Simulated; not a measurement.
# How long does CCSD(T) take for GeSiH4Br2?

GeSiH4Br2 (SMILES Br[SiH2][GeH2][Br]) has 8 atoms, and is taken here as neutral and with spin multiplicity 1. A run at the CCSD(T)/def2-SVP level (134 basis functions) finished in 49 s, on 2 threads of an Intel Xeon at 2.5 GHz (Skylake/Cascade Lake). Every run below took under a minute.

Neighbour distances include: Ge–Br 2.33 Å, Si–Br 2.24 Å, Ge–Si 2.38 Å, Ge–H 1.54 Å. Single points, computed with an electronic-structure code. Hardware for each run: 2 threads of an Intel Xeon at 2.5 GHz (Skylake/Cascade Lake).

| Method | Basis | Energy (hartree) | Correlation energy (hartree) | Wall time | Notes |
| --- | --- | --- | --- | --- | --- |
| MP2 | def2-TZVPP (242 functions) | −7512.49823 | −0.92600 | 21 s | 32 frozen orbitals |
| CCSD(T) | def2-SVP (134 functions) | −7511.40075 | −0.83129 | 49 s | 32 frozen orbitals |

No ratio is drawn from the two times, since the runs differ in settings.

Another geometry was used too. Neighbour distances include: Ge–Br 2.29 Å, Si–Br 2.21 Å, Ge–Si 2.36 Å, Ge–H 1.52 Å. Single point, computed with an electronic-structure code. Settings: def2-SVP (134 functions); no search from other starts. r²SCAN-D4 took 4.5 s on 2 threads of an Intel Xeon at 2.5 GHz (Skylake/Cascade Lake). Result: energy −7516.27336 hartree, HOMO–LUMO gap 5.32 eV.

The CCSD(T)/def2-SVP run was launched with `dft run input.yaml --threads 2 --pin off --max-ram 5220MiB --events-out events.jsonl --progress --plain --runs-dir runs`.

Each time is the wall time of a single run on a host shared with other jobs, which makes it rough. The times of the program are those of a development build of December 2026. Unless noted, its times include a search for a lower state from other starts. The results hold for the settings shown, and need not be converged.
